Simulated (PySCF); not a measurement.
# C6H8F2 at 2 levels of theory: results, times and hardware

C6H8F2 (SMILES CC1C(F)=CCC1F) has 16 atoms, and is taken here as neutral and with spin multiplicity 1. An NMR calculation at the PBE0/pcSseg-1 level (176 basis functions) finished in 23 s in PySCF, on 1 thread of an Arm Neoverse V2. Every run below took under a minute.

Neighbour distances: C–F 1.34 to 1.38 Å, C–C 1.32 to 1.55 Å, C–H 1.07 to 1.10 Å. NMR calculations, computed with PySCF 2.14.0 (with in-house routines). Settings: density fitting. Each run used 1 thread of an Arm Neoverse V2.
- B3LYP (STO-3G, 48 functions): 8.1 s; mean C shielding 169.4 ppm, mean H shielding 31.09 ppm, HOMO–LUMO gap 7.88 eV
- PBE0 (pcSseg-1, 176 functions; also field gradients and fields on a grid): 23 s; mean C shielding 108.4 ppm, mean H shielding 28.88 ppm, HOMO–LUMO gap 7.70 eV

No cost ratio is given, since the runs differ in settings.

Each time is the wall time of a single run on a host shared with other jobs, which makes it rough. Results belong to these settings; their convergence is not shown here.
